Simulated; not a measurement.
# C5H5F2NO at 2 levels of theory: results, times and hardware

C5H5F2NO (SMILES CC(F)C1OC1(F)C#N) has 14 atoms, and is taken here as neutral and with spin multiplicity 1. A run at the r²SCAN-D4/def2-SVP level (151 basis functions) finished in 1.9 s, on 4 threads of an Arm Neoverse V2. Every run below took under ten seconds.

Neighbour distances include: C–F 1.36 to 1.38 Å, C–O 1.38 to 1.40 Å, C–N 1.14 Å, C–C 1.44 to 1.52 Å. Single points, run with an electronic-structure code. Each one ran with 4 threads of an Arm Neoverse V2.
- r²SCAN-D4 (def2-SVP, 151 functions; no search from other starts): 1.9 s; energy −522.46660 hartree
- HF (STO-3G, 50 functions): 0.18 s; energy −513.53446 hartree

No cost ratio is given, since the runs differ in settings.

The r²SCAN-D4/def2-SVP run was launched with `dft run input.yaml --threads 4 --pin off --max-ram 7830MiB --events-out events.jsonl --progress --plain --runs-dir runs`.

Each time is the wall time of a single run on a shared host, where other jobs can slow it. The times of the program are those of a development build of December 2026. Unless noted, its times include a search for a lower state from other starts. The results hold for the settings shown, and need not be converged.
